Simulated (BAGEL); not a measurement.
# How long does B3LYP take for B2P2H6?

B2P2H6 (SMILES BPBP) has 10 atoms, and is taken here as neutral and with spin multiplicity 1. A run at the B3LYP/cc-pVDZ level (94 basis functions) took 11 s in BAGEL, on 1 thread of an Intel Xeon at 2.6 GHz (Ice Lake).

Neighbour distances: B–P 1.80 to 1.89 Å, P–H 1.38 Å, B–H 1.17 Å. Single points, run with BAGEL 1.2.2. Settings: cc-pVDZ (94 functions); density fitting with qzvpp-jkfit. Hardware for each run: 1 thread of an Intel Xeon at 2.6 GHz (Ice Lake).

| Method | Energy (hartree) | HOMO–LUMO gap (eV) | Dipole (D) | Wall time |
| --- | --- | --- | --- | --- |
| HF | −734.31556 | 10.50 | 0.96 | 1.8 s |
| B3LYP | −736.02946 | 4.58 | 0.98 | 11 s |
| PBE0 | −735.64879 | 4.92 | 1.03 | 11 s |

No ratio to HF is drawn for B3LYP or PBE0, because of a very short run.

The B3LYP run was launched with `BAGEL_NUM_THREADS=1 BAGEL calc.json > calc.out`.

Each time is the wall time of a single run on a host shared with other jobs, which makes it rough. The results hold for the settings shown, and need not be converged.
